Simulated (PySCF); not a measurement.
C5H8F3N at 2 levels of theory: results, times and hardware

C5H8F3N (SMILES FC(F)(F)CNC1CC1) has 17 atoms, and is taken here as neutral and with spin multiplicity 1. An NMR calculation at the PBE0/pcSseg-1 level (193 basis functions) took 24 s in PySCF, on 1 thread of an Arm Neoverse V2.

Neighbour distances include: C–F 1.34 Å, C–N 1.44 Å, C–C 1.49 to 1.54 Å, N–H 1.02 Å. NMR calculations, computed with PySCF 2.14.0 (with in-house routines). Settings: pcSseg-1 (193 functions); density fitting. Each run used 1 thread of an Arm Neoverse V2.

Method   Mean C shielding (ppm)  Mean H shielding (ppm)  HOMO–LUMO gap (eV)  Wall time  Notes
PBE0     138.4                   30.42                   8.09                24 s       also field gradients
ωB97X-D  139.1                   30.34                   12.04               32 s       continuum solvent, acetonitrile

No ratio is drawn from the two times, since the runs differ in settings.

Times are wall-clock times, each measured once on a shared host, where other jobs can slow it. Results belong to these settings; their convergence is not shown here.
